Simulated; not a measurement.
# How long does CCSD(T) take for C4H5FSSi?

C4H5FSSi (SMILES F[Si]1(S)C=CC=C1) has 12 atoms, and is taken here as neutral and with spin multiplicity 1. A run at the CCSD(T)/def2-SVP level (131 basis functions) took 12 s, on 2 threads of an Intel Xeon 6975P-C (Granite Rapids).

Neighbour distances include: Si–S 2.15 Å, Si–F 1.64 Å, Si–C 1.87 Å, C–C 1.36 to 1.49 Å. Single points, run with an electronic-structure code. Each one ran with 2 threads of an Intel Xeon 6975P-C (Granite Rapids).

| Method | Basis | Energy (hartree) | Correlation energy (hartree) | Wall time | Notes |
| --- | --- | --- | --- | --- | --- |
| MP2 | def2-TZVPP (309 functions) | −941.64398 | −1.16564 | 9.0 s | 15 frozen orbitals |
| CCSD(T) | def2-SVP (131 functions) | −940.94529 | −1.01146 | 12 s | 15 frozen orbitals |

No ratio is drawn from the two times, since the runs differ in settings.

Another geometry was used too. Neighbour distances include: Si–S 2.15 Å, Si–F 1.62 Å, Si–C 1.88 Å, C–C 1.34 to 1.46 Å. Single point, run with an electronic-structure code. Settings: def2-SVP (131 functions); no search from other starts. r²SCAN-D4 took 1.5 s on 2 threads of an Intel Xeon 6975P-C (Granite Rapids). Result: energy −942.42383 hartree, HOMO–LUMO gap 3.17 eV.

The CCSD(T)/def2-SVP run was launched with `dft run input.yaml --threads 2 --pin off --max-ram 5220MiB --events-out events.jsonl --progress --plain --runs-dir runs`.

Times are wall-clock times, each measured once on a host shared with other jobs, which makes it rough. The times of the program are those of a development build of December 2026. Unless noted, its times include a search for a lower state from other starts. The results hold for the settings shown, and need not be converged.
